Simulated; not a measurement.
# GaH3F at 12 levels of theory: results, times and hardware

GaH3F has 5 atoms, and is taken here as neutral and with spin multiplicity 2. A run at the CCSDT(Q)/STO-3G level (26 basis functions) needed 12 s, on 1 thread of an Arm Neoverse V2. Every run below took under five minutes.

Neighbour distances: Ga–F 1.78 Å, Ga–H 1.55 Å. Single points, computed with an electronic-structure code. Settings: STO-3G (26 functions); unrestricted. Hardware for each run: 1 thread of an Arm Neoverse V2.

| Method | Energy (hartree) | Correlation energy (hartree) | Wall time | Notes |
| --- | --- | --- | --- | --- |
| PBE | −2001.99347 | – | 11 s |  |
| SVWN5 | −1998.53054 | – | 5.1 s |  |
| r²SCAN | −2002.49307 | – | 24 s |  |
| HF | −2000.75750 | – | 0.78 s |  |
| HSE06 | −2002.13690 | – | 11 s |  |
| ωB97M-V | −2002.51039 | – | 85 s |  |
| ωB97X | −2002.47912 | – | 46 s |  |
| B2PLYP | −2001.98724 | – | 18 s | 10 frozen orbitals |
| MP2 | −2000.81577 | −0.05827 | 1.2 s | 10 frozen orbitals |
| CCSD(T) | −2000.84274 | −0.08524 | 2.1 s | 10 frozen orbitals |
| CCSDT | −2000.84355 | −0.08605 | 11 s | 10 frozen orbitals |
| CCSDT(Q) | −2000.84372 | −0.08622 | 12 s | 10 frozen orbitals |

No ratio to PBE is drawn for the higher levels, because of different settings or searches for a lower state. CCSDT(Q) lies 0.98 millihartree below CCSD(T).

The CCSDT(Q) run was launched with `dft run input.yaml --threads 1 --pin off --max-ram 2610MiB --events-out events.jsonl --progress --plain --runs-dir runs`.

Times are wall-clock times, each measured once on a shared host, where other jobs can slow it. The times of the program are those of a development build of December 2026. Unless noted, its times include a search for a lower state from other starts. The results hold for the settings shown, and need not be converged.
